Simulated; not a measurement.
# C3H5Cl2Ga at 2 levels of theory: results, times and hardware

C3H5Cl2Ga has 11 atoms, and is taken here as neutral and with spin multiplicity 1. A run at the r²SCAN-D4/def2-SVP level (135 basis functions) needed 1.1 s, on 2 threads of an AMD EPYC 9R45 (Zen 5).

Neighbour distances: Ga–Cl 2.23 Å, C–Cl 1.79 Å, C–C 1.32 to 1.49 Å, C–H 1.08 to 1.09 Å. No bond of normal length joins C3H5Cl and GaCl, which come within 2.73 Å. Single points, run with an electronic-structure code. Each one ran with 2 threads of an AMD EPYC 9R45 (Zen 5).

| Method | Basis | Energy (hartree) | HOMO–LUMO gap (eV) | Wall time | Notes |
| --- | --- | --- | --- | --- | --- |
| r²SCAN-D4 | def2-SVP (135 functions) | −2961.86427 | 3.91 | 1.1 s | no search from other starts |
| HF | STO-3G (56 functions) | −2925.14164 | – | 0.54 s |  |

No ratio is drawn from the two times, since the runs differ in settings.

The r²SCAN-D4/def2-SVP run was launched with `dft run input.yaml --threads 2 --pin off --max-ram 6090MiB --events-out events.jsonl --progress --plain --runs-dir runs`.

Each time is the wall time of a single run on a shared host, where other jobs can slow it. The program was a development build of December 2026, and later builds may differ in speed. Unless noted, its times include a search for a lower state from other starts. The results hold for the settings shown, and need not be converged.
